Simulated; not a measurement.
# AlSi2NH4 at 2 levels of theory: results, times and hardware

AlSi2NH4 (SMILES [AlH2][N]1[SiH]=[SiH]1) has 8 atoms, and is taken here as neutral and with spin multiplicity 1. A run at the r²SCAN-D4/def2-SVP level (88 basis functions) finished in 1.5 s, on 1 thread of an Intel Xeon 6975P-C (Granite Rapids). Every run below took under ten seconds.

Neighbour distances include: Si–Si 2.35 Å, Si–N 1.77 Å, Al–N 1.78 Å, Si–H 1.52 Å. Single points, run with an electronic-structure code. Hardware for each run: 1 thread of an Intel Xeon 6975P-C (Granite Rapids).
- r²SCAN-D4 (def2-SVP, 88 functions; no search from other starts): 1.5 s; energy −878.07134 hartree, HOMO–LUMO gap 0.79 eV
- HF (STO-3G, 36 functions): 0.16 s; energy −866.18884 hartree

No cost ratio is given, since the runs differ in settings.

The r²SCAN-D4/def2-SVP run was launched with `dft run input.yaml --threads 1 --pin off --max-ram 2610MiB --events-out events.jsonl --progress --plain --runs-dir runs`.

Each time is the wall time of a single run on a shared host, where other jobs can slow it. The times of the program are those of a development build of December 2026. Unless noted, its times include a search for a lower state from other starts. The results hold for the settings shown, and need not be converged.
